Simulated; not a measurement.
# What PBE and PBE0 cost for AlSnH4F

AlSnH4F has 7 atoms, and is taken here as neutral and with spin multiplicity 1. A geometry optimisation at the PBE0-D4/def2-TZVP level (142 basis functions) finished in 23 s, on 2 threads of an Arm Neoverse V1.

Neighbour distances at the start: Al–Sn 2.69 Å, Sn–F 1.97 Å, Sn–H 1.77 Å, Al–H 1.59 to 1.71 Å. Geometry optimisation, run with an electronic-structure code. Settings: def2-TZVP (142 functions); core potential. PBE0-D4 took 23 s on 2 threads of an Arm Neoverse V1. Result: energy −558.82484 hartree, dipole 2.47 D.

Neighbour distances at the start: Al–Sn 2.65 Å, Sn–F 1.99 Å, Sn–H 1.70 Å, Al–H 1.52 Å. Geometry optimisation, computed with an electronic-structure code. Settings: def2-SVP (78 functions); core potential. PBE-D4 took 21 s on 2 threads of an Arm Neoverse V1. Result: energy −558.56584 hartree, dipole 2.19 D.

The PBE0-D4/def2-TZVP run was launched with `dft run in.yaml --threads 2 --pin off --events-out ev --progress --plain --max-ram 4352MiB`.

Times are wall-clock times, each measured once on a host shared with other jobs, which makes it rough. The times of the program are those of a development build of December 2026. Unless noted, its times include a search for a lower state from other starts. The results hold for the settings shown, and need not be converged.
